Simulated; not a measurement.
# What HF and r²SCAN cost for CH2FInO

CH2FInO has 6 atoms, and is taken here as neutral and with spin multiplicity 1. A run at the r²SCAN-D4/def2-SVP level (78 basis functions) finished in 1.1 s, on 1 thread of an Intel Xeon 6975P-C (Granite Rapids). Every run below took under ten seconds.

Neighbour distances include: In–F 2.18 Å, In–C 2.71 Å, C–O 1.27 Å, O–H 1.01 Å. Single points, run with an electronic-structure code. Each run used 1 thread of an Intel Xeon 6975P-C (Granite Rapids).

| Method | Basis | Energy (hartree) | HOMO–LUMO gap (eV) | Wall time | Notes |
| --- | --- | --- | --- | --- | --- |
| r²SCAN-D4 | def2-SVP (78 functions) | −404.29140 | 2.36 | 1.1 s | no search from other starts; core potential |
| HF | STO-3G (44 functions) | −5893.18962 | – | 0.40 s |  |

No ratio is drawn from the two times, since the runs differ in settings.

The r²SCAN-D4/def2-SVP run was launched with `dft run input.yaml --threads 1 --pin off --max-ram 2610MiB --events-out events.jsonl --progress --plain --runs-dir runs`.

Each time is the wall time of a single run on a shared host, where other jobs can slow it. The times of the program are those of a development build of December 2026. Unless noted, its times include a search for a lower state from other starts. Results belong to these settings; their convergence is not shown here.
